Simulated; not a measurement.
# Sn3O4: results and run times by method

Sn3O4 has 7 atoms, and is taken here as neutral and with spin multiplicity 1. A run at the CCSD(T)/def2-SVP level (134 basis functions) finished in 43 s, on 4 threads of an Arm Neoverse V2, building on an earlier run. Every run below took under a minute.

Neighbour distances: Sn–O 1.99 to 2.21 Å, O–O 1.54 Å. Single points, run with an electronic-structure code. Settings: no search from other starts. Hardware for each run: 4 threads of an Arm Neoverse V2.

| Method | Basis | Energy (hartree) | Correlation energy (hartree) | HOMO–LUMO gap (eV) | Dipole (D) | Wall time | Notes |
| --- | --- | --- | --- | --- | --- | --- | --- |
| BLYP-D4 | def2-TZVP (274 functions) | −943.92914 | – | 2.68 | – | 3.6 s | core potential; started from an earlier run |
| PBE-D4 | def2-TZVP (274 functions) | −943.77362 | – | 2.72 | 0.57 | 4.1 s | core potential; started from an earlier run; also forces |
| r²SCAN-D4 | def2-TZVP (274 functions) | −944.15769 | – | 3.19 | – | 7.0 s | core potential; started from an earlier run |
| HF | STO-3G (101 functions) | −18185.28260 | – | 9.14 | – | 1.6 s |  |
| B3LYP-D4 | def2-TZVP (274 functions) | −944.28621 | – | 4.37 | – | 6.0 s | core potential; started from an earlier run |
| HSE06-D4 | def2-TZVP (274 functions) | −943.73227 | – | 4.02 | – | 6.5 s | core potential; started from an earlier run |
| PBE0-D4 | def2-TZVP (274 functions) | −943.74932 | – | 4.76 | – | 8.0 s | core potential; started from an earlier run |
| MP2 | def2-TZVP (274 functions) | −941.58937 | −1.88241 | – | – | 9.0 s | 16 frozen orbitals; core potential; started from an earlier run |
| CCSD(T) | def2-SVP (134 functions) | −940.37690 | −1.08293 | – | – | 43 s | 16 frozen orbitals; core potential; started from an earlier run |

No ratio to PBE-D4/def2-TZVP is drawn for the higher levels, since the runs differ in settings.

The CCSD(T)/def2-SVP run was launched with `dft run in.yaml --threads 4 --pin off --events-out ev --progress --plain --max-ram 4787MiB`.

Each time is the wall time of a single run on a shared host, where other jobs can slow it. The times of the program are those of a development build of December 2026. The results hold for the settings shown, and need not be converged.
